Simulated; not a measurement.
# AlBH4S at 8 levels of theory: results, times and hardware

AlBH4S has 7 atoms, and is taken here with a charge of +1 and with spin multiplicity 2. A run at the CCSD(T)/def2-TZVPP level (171 basis functions) needed 1.7 min, on 2 threads of an Arm Neoverse V1.

Neighbour distances: Al–S 2.20 Å, B–S 1.79 Å, Al–H 1.58 Å, B–H 1.19 Å. Single points, run with an electronic-structure code. Settings: unrestricted. Hardware for each run: 2 threads of an Arm Neoverse V1.

| Method | Basis | Energy (hartree) | Correlation energy (hartree) | Wall time | Notes |
| --- | --- | --- | --- | --- | --- |
| PBE-D4 | def2-TZVPP (171 functions) | −667.20725 | – | 8.0 s |  |
| r²SCAN-D4 | def2-TZVPP (171 functions) | −667.48592 | – | 15 s |  |
| B3LYP-D4 | def2-TZVPP (171 functions) | −667.61375 | – | 11 s |  |
| PBE0-D4 | def2-TZVPP (171 functions) | −667.26261 | – | 11 s |  |
| ωB97M-V | def2-TZVPP (171 functions) | −667.48611 | – | 35 s |  |
| B2PLYP | def2-TZVPP (171 functions) | −667.27693 | – | 31 s | 11 frozen orbitals |
| MP2 | def2-QZVPP (317 functions) | −666.53760 | −0.33414 | 3.0 min | 11 frozen orbitals |
| CCSD(T) | def2-TZVPP (171 functions) | −666.55651 | −0.37311 | 1.7 min | 11 frozen orbitals |

No ratio to PBE-D4/def2-TZVPP is drawn for the higher levels, because of different settings or searches for a lower state.

The CCSD(T)/def2-TZVPP run was launched with `dft run in.yaml --threads 2 --pin off --events-out ev --progress --plain --max-ram 4352MiB`.

Each time is the wall time of a single run on a shared host, where other jobs can slow it. The program was a development build of December 2026, and later builds may differ in speed. Unless noted, its times include a search for a lower state from other starts. Results belong to these settings; their convergence is not shown here.
